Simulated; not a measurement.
# KCd2P2 at 3 levels of theory: results, times and hardware

The system is a crystal of composition KCd2P2. A run at the r²SCAN level (5 atoms, 12×12×6 k mesh) took 2.5 min, on 1 thread of an Intel Xeon Platinum 8375C (Ice Lake). Every run below took under five minutes.

Cell: 5 atoms, space group P-3m1, edges of 4.359, 4.359 and 8.007 Å, angles of 90°, 90° and 120°, 26.35 Å³ per atom. Single points with forces and stress, run with an electronic-structure code. Settings: no spin polarisation. Each one ran with 1 thread of an Intel Xeon Platinum 8375C (Ice Lake).

| Method | Basis | k mesh | Gap (eV) | Pressure (GPa) | Largest force (eV/Å) | Wall time | Notes |
| --- | --- | --- | --- | --- | --- | --- | --- |
| LDA | PAW, 420 eV | 12×12×6 | none | −4.2 | 0.289 | 97 s | also bands on a path, DOS, Bader charges, populations and fields on a grid |
| PBE | PAW, 420 eV | 6×6×2 | none | 0.0 | 0.048 | 2.7 s |  |
| r²SCAN | PAW, 500 eV | 12×12×6 | none | −1.1 | 0.084 | 2.5 min | also bands on a path, DOS, Bader charges, populations and fields on a grid |

No ratio to PBE is drawn for r²SCAN, since the runs differ in settings.

The r²SCAN run was launched with `dft run input.yaml --threads 1 --pin off --max-ram 3072MiB --backend cpu --events-out ev --progress --plain --runs-dir out`.

Each time is the wall time of a single run on a host shared with other jobs, which makes it rough. The program was a development build of December 2026, and later builds may differ in speed. Results belong to these settings; their convergence is not shown here.
